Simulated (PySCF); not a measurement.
# How long does PBE0 take for C4H4F2O?

C4H4F2O (SMILES FC=C(F)C1CO1) has 11 atoms, and is taken here as neutral and with spin multiplicity 1. An NMR calculation at the PBE0/6-311+G(2d,p) level (213 basis functions) took 23 s in PySCF, on 1 thread of an Intel Xeon Platinum 8488C (Sapphire Rapids).

Neighbour distances: C–F 1.33 to 1.35 Å, C–O 1.39 to 1.40 Å, C–C 1.33 to 1.48 Å, C–H 1.08 to 1.09 Å. NMR calculations, computed with PySCF 2.14.0 (with in-house routines). Settings: density fitting.

| Method | Basis | Mean C shielding (ppm) | Mean H shielding (ppm) | HOMO–LUMO gap (eV) | Wall time | Hardware | Notes |
| --- | --- | --- | --- | --- | --- | --- | --- |
| LDA | 6-31G (71 functions) | 102.6 | 28.55 | 5.04 | 4.5 s | 1 thread, Arm Neoverse V2 |  |
| PBE0 | 6-311+G(2d,p) (213 functions) | 90.4 | 27.96 | 7.36 | 23 s | 1 thread, Intel Xeon Platinum 8488C (Sapphire Rapids) | continuum solvent, acetone |

No ratio is drawn from the two times, since the runs differ in hardware and settings.

Each time is the wall time of a single run on a host shared with other jobs, which makes it rough. The results hold for the settings shown, and need not be converged.
